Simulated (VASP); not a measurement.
The cost of calculations on La2Ti2ZnO8

The system is a crystal of composition La2Ti2ZnO8. A run at the r²SCAN level (13 atoms, 7×7×2 k mesh) took 30 min in VASP, with 1 MPI rank on an Intel Xeon Platinum 8375C (Ice Lake).

Cell: 13 atoms, space group P-4m2, edges of 3.723, 3.723 and 12.786 Å, angles of 90°, 13.64 Å³ per atom. Single points with forces, stress and field gradients, run with VASP 6.6.1. Settings: a 7×7×2 k mesh; no spin polarisation. Each one ran with 1 MPI rank on an Intel Xeon Platinum 8375C (Ice Lake).

Method  Basis                           Gap (eV)  Pressure (GPa)  Largest force (eV/Å)  Wall time
PBE     PAW (La, O, Ti_sv, Zn), 520 eV  2.30      −0.3            0.121                 9.3 min
r²SCAN  PAW (La, O, Ti_sv, Zn), 580 eV  2.75      −3.4            0.187                 30 min

No cost ratio is given, since the runs differ in settings. The time of r²SCAN includes a first step with PBE, which took 6.6 min.

Each step of the r²SCAN run was launched with:
    mpirun -np 1 vasp_std > vasp.out

Each time is the wall time of a single run on a shared host, where other jobs can slow it. Gaps are read on the k mesh, which can miss the band edges. The results hold for the settings shown, and need not be converged.
